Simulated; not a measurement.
# What PBE and CCSD(T) cost for CH7BO3S

CH7BO3S (SMILES CS.OB(O)O) has 13 atoms, and is taken here as neutral and with spin multiplicity 1. A run at the CCSD(T)/def2-TZVPPD level (364 basis functions) took 11 s, on one NVIDIA H100 GPU and 2 threads of an AMD EPYC 7R13 (Zen 3). Every run below took under a minute.

Neighbour distances include: C–S 1.81 Å, B–O 1.36 to 1.38 Å, S–H 1.34 Å, O–H 0.96 Å. No bond of normal length joins CH4S and BH3O3, which come within 2.47 Å. Single points, run with an electronic-structure code.

| Method | Basis | Energy (hartree) | Correlation energy (hartree) | HOMO–LUMO gap (eV) | Wall time | Hardware | Notes |
| --- | --- | --- | --- | --- | --- | --- | --- |
| PBE-D4 | def2-TZVPPD (364 functions) | −690.84030 | – | – | 2.9 s | 1 × NVIDIA H100 + 2 threads, AMD EPYC 7R13 (Zen 3) |  |
| revPBE-D4 | def2-TZVPPD (364 functions) | −691.19776 | – | – | 2.4 s | 1 × NVIDIA H100 + 2 threads, AMD EPYC 7R13 (Zen 3) |  |
| B97M-V | def2-TZVPPD (364 functions) | −691.18470 | – | – | 4.5 s | 1 × NVIDIA H100 + 2 threads, AMD EPYC 7R13 (Zen 3) |  |
| r²SCAN-D4 | def2-TZVPPD (364 functions) | −691.16634 | – | – | 3.0 s | 1 × NVIDIA H100 + 2 threads, AMD EPYC 7R13 (Zen 3) |  |
| HF | STO-3G (41 functions) | −680.68149 | – | – | 0.26 s | 2 threads, AMD EPYC 7R13 (Zen 3) |  |
| B3LYP-D4 | def2-TZVPPD (364 functions) | −691.38696 | – | – | 3.3 s | 1 × NVIDIA H100 + 2 threads, AMD EPYC 7R13 (Zen 3) |  |
| HSE06-D4 | def2-TZVPPD (364 functions) | −690.86307 | – | – | 2.9 s | 1 × NVIDIA H100 + 2 threads, AMD EPYC 7R13 (Zen 3) |  |
| PBE0-D4 | def2-TZVPPD (364 functions) | −690.88529 | – | 7.17 | 2.1 s | 1 × NVIDIA H100 + 2 threads, AMD EPYC 7R13 (Zen 3) |  |
| B2PLYP | def2-TZVPPD (364 functions) | −691.01188 | – | – | 5.5 s | 1 × NVIDIA H100 + 2 threads, AMD EPYC 7R13 (Zen 3) | 10 frozen orbitals |
| MP2 | def2-QZVPPD (634 functions) | −690.36762 | −1.28001 | – | 4.0 s | 1 × NVIDIA H100 + 2 threads, AMD EPYC 7R13 (Zen 3) | 10 frozen orbitals |
| CCSD(T) | def2-TZVPPD (364 functions) | −690.34323 | −1.27956 | – | 11 s | 1 × NVIDIA H100 + 2 threads, AMD EPYC 7R13 (Zen 3) | 10 frozen orbitals |

No ratio to PBE-D4/def2-TZVPPD is drawn for the higher levels, because of different settings or a GPU on a shared host.

The CCSD(T)/def2-TZVPPD run was launched with `dft run in.yaml --threads 2 --pin off --events-out ev --progress --plain --max-ram 22528MiB --backend cuda --devices 0, --max-vram 18GiB`.

Times are wall-clock times, each measured once on a shared host, where other jobs can slow it. Other jobs may have used the GPU too. The times of the program are those of a development build of December 2026. Unless noted, its times include a search for a lower state from other starts. Results belong to these settings; their convergence is not shown here.
